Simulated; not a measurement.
# CH3BN: results and run times by method

CH3BN has 6 atoms, and is taken here with a charge of +1 and with spin multiplicity 1. A run at the B3LYP-D4/def2-TZVPP level (135 basis functions) finished in 1.3 s, on 2 threads of an AMD EPYC 7B13 (Zen 3). Every run below took under ten seconds.

Neighbour distances: C–N 1.40 Å, B–N 1.24 Å, C–H 1.09 to 1.11 Å. Single points, run with an electronic-structure code. Settings: def2-TZVPP (135 functions). Hardware for each run: 2 threads of an AMD EPYC 7B13 (Zen 3).

| Method | Energy (hartree) | HOMO–LUMO gap (eV) | Wall time |
| --- | --- | --- | --- |
| PBE-D4 | −118.90856 | – | 1.9 s |
| r²SCAN-D4 | −118.98493 | – | 3.0 s |
| B3LYP-D4 | −119.06933 | – | 1.3 s |
| PBE0-D4 | −118.90560 | 1.99 | 1.3 s |
| ωB97M-V | −119.00307 | – | 7.0 s |

At the same numerical settings on the same kind of machine, r²SCAN-D4 took about 1.6 times as long as PBE-D4, and ωB97M-V about 3.7 times.

The B3LYP-D4 run was launched with `dft run in.yaml --threads 2 --pin off --events-out ev --progress --plain --max-ram 4352MiB`.

Each time is the wall time of a single run on a host shared with other jobs, which makes it rough. The program was a development build of December 2026, and later builds may differ in speed. Unless noted, its times include a search for a lower state from other starts. Results belong to these settings; their convergence is not shown here.
